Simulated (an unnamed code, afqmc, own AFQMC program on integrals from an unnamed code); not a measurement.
AlBH2 at 16 levels of theory: results, times and hardware

AlBH2 has 4 atoms, and is taken here as neutral and with spin multiplicity 5, which need not be its ground state. A run at the CCSDT(Q)/cc-pVTZ level (92 basis functions) took 5.5 s in the unnamed code, on one NVIDIA H100 GPU and 2 threads of an AMD EPYC 7R13 (Zen 3).

Neighbour distances: Al–B 2.06 Å, B–H 1.20 Å. Single points, run with the unnamed code.

Method           Basis                       Energy (hartree)  Correlation energy (hartree)  Dipole (D)  Wall time  Hardware                                            Notes
PBE              cc-pVTZ (92 functions)      −268.05158        –                             –           2.1 s      1 × NVIDIA H100 + 2 threads, AMD EPYC 7R13 (Zen 3)  unrestricted
r²SCAN           cc-pVTZ (92 functions)      −268.20205        –                             0.23        2.2 s      1 × NVIDIA H100 + 2 threads, AMD EPYC 7R13 (Zen 3)  unrestricted; also forces
HF               cc-pVTZ (92 functions)      −267.58072        –                             –           0.79 s     1 thread, AMD EPYC 7R13 (Zen 3)                     unrestricted
B3LYP            cc-pVTZ (92 functions)      −268.25392        –                             –           2.0 s      1 × NVIDIA H100 + 2 threads, AMD EPYC 7R13 (Zen 3)  unrestricted
CAM-B3LYP        cc-pVTZ (92 functions)      −268.20398        –                             –           1.8 s      1 × NVIDIA H100 + 2 threads, AMD EPYC 7R13 (Zen 3)  unrestricted
PBE0             cc-pVTZ (92 functions)      −268.08506        –                             0.19        1.8 s      1 × NVIDIA H100 + 2 threads, AMD EPYC 7R13 (Zen 3)  unrestricted; also forces
B2PLYP           cc-pVTZ (92 functions)      −268.07878        –                             –           2.5 s      1 × NVIDIA H100 + 2 threads, AMD EPYC 7R13 (Zen 3)  6 frozen orbitals; unrestricted
MP2              def2-SVP (42 functions)     −267.55503        −0.09267                      –           0.63 s     1 thread, Intel Xeon at 2.8 GHz                     6 frozen orbitals; unrestricted; also forces
RPA@PBE          cc-pVTZ (92 functions)      −267.84587        −0.28627                      –           2.9 s      1 × NVIDIA H100 + 2 threads, AMD EPYC 7R13 (Zen 3)  6 frozen orbitals; unrestricted
SC-NEVPT2(4,10)  6-31G (26 functions)        −267.58117        –                             –           5.5 s      1 thread, Intel Xeon at 2.8 GHz                     frozen core; restricted open-shell
CCSD(T)          cc-pVTZ (92 functions)      −267.72409        −0.14336                      –           4.6 s      1 × NVIDIA H100 + 2 threads, AMD EPYC 7R13 (Zen 3)  6 frozen orbitals; unrestricted; also forces
CCSD(T)          def2-QZVPP (187 functions)  −267.73506        −0.14900                      –           6.5 s      1 × NVIDIA H100 + 1 thread, AMD EPYC 7R13 (Zen 3)   6 frozen orbitals; unrestricted
CCSDT            6-31G (26 functions)        −267.59841        −0.07713                      –           1.6 s      1 thread, Intel Xeon at 2.8 GHz                     6 frozen orbitals; restricted open-shell; no search from other starts
CCSDT(Q)         cc-pVTZ (92 functions)      −267.72525        −0.14452                      –           5.5 s      1 × NVIDIA H100 + 2 threads, AMD EPYC 7R13 (Zen 3)  6 frozen orbitals; unrestricted
CCSDTQ           6-31G (26 functions)        −267.59849        −0.07623                      –           9.5 s      1 × NVIDIA H100 + 1 thread, AMD EPYC 7R13 (Zen 3)   6 frozen orbitals; unrestricted
full CI          6-31G (26 functions)        −267.59846        –                             –           6.0 s      1 × NVIDIA H100 + 1 thread, AMD EPYC 7R13 (Zen 3)   6 frozen orbitals; restricted open-shell

No ratio to PBE/cc-pVTZ is drawn for the higher levels, because of different hardware or settings or searches for a lower state. CCSDT(Q)/cc-pVTZ lies 1.16 millihartree below CCSD(T)/cc-pVTZ. A busy host probably lengthened the runs of B3LYP/cc-pVTZ and B2PLYP/cc-pVTZ.

The geometry is the same as above. Single point, computed with afqmc (an in-house AFQMC program). Settings: 6-31G (26 functions); unrestricted; 8 correlated electrons; integrals made beforehand; AFQMC/HF (phaseless, with the HF trial state; statistical error 0.63 millihartree) on one NVIDIA H100 GPU and 2 threads of an AMD EPYC 7R13 (Zen 3). Result: energy −267.59777 hartree.

The CCSDT(Q)/cc-pVTZ run was launched with:
    dft run in.yaml --threads 2 --pin off --events-out ev --progress --plain --max-ram 16896MiB --backend cuda --devices 0, --max-vram 18GiB

Each time is the wall time of a single run on a shared host, where other jobs can slow it. Other jobs may have used the GPU too. The times of the unnamed code are those of a development build of December 2026. Unless noted, its times include a search for a lower state from other starts. Results belong to these settings; their convergence is not shown here.
